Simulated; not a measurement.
# Ga32P31O: results and run times by method

The system is a supercell of composition Ga32P31O with a charge of +1 per cell. A relaxation of the atoms at the HSE06 level (64 atoms, 1×1×1 shifted k mesh) finished in 55 s, on one NVIDIA H100 GPU and 4 threads of an AMD EPYC 7R13 (Zen 3). Every run below took under a minute.

Starting cell: 64 atoms, edges of 10.877 Å, angles of 90°, 20.11 Å³ per atom. Relaxation of the atoms, computed with an electronic-structure code. Further output: populations and analysis of states. Settings: plane waves to 420 eV with PAW; a 1×1×1 shifted k mesh; no spin polarisation; symmetry off. HSE06 took 55 s on one NVIDIA H100 GPU and 4 threads of an AMD EPYC 7R13 (Zen 3). Result: gap 1.95 eV.

Starting cell: 64 atoms, edges of 10.877 Å, angles of 90°, 20.11 Å³ per atom. Its atoms' positions may differ from those above. Relaxation of the atoms, run with an electronic-structure code. Further output: populations and fields on a grid. Settings: plane waves to 420 eV with PAW; a 1×1×1 shifted k mesh; no spin polarisation; symmetry off. PBEsol took 7.7 s on one NVIDIA H100 GPU and 4 threads of an AMD EPYC 7R13 (Zen 3). Result: gap 1.10 eV.

The HSE06 run was launched with `dft run in.yaml --threads 4 --pin off --max-ram 42750MiB --runs-dir r --events-out ev --progress --plain --backend cuda --devices 0, --max-vram 37GiB`.

Times are wall-clock times, each measured once on a host shared with other jobs, which makes it rough. Other jobs may have used the GPU too. The times of the program are those of a development build of December 2026. Gaps lie between the cell's highest filled and lowest empty level on the k mesh. The results hold for the settings shown, and need not be converged.
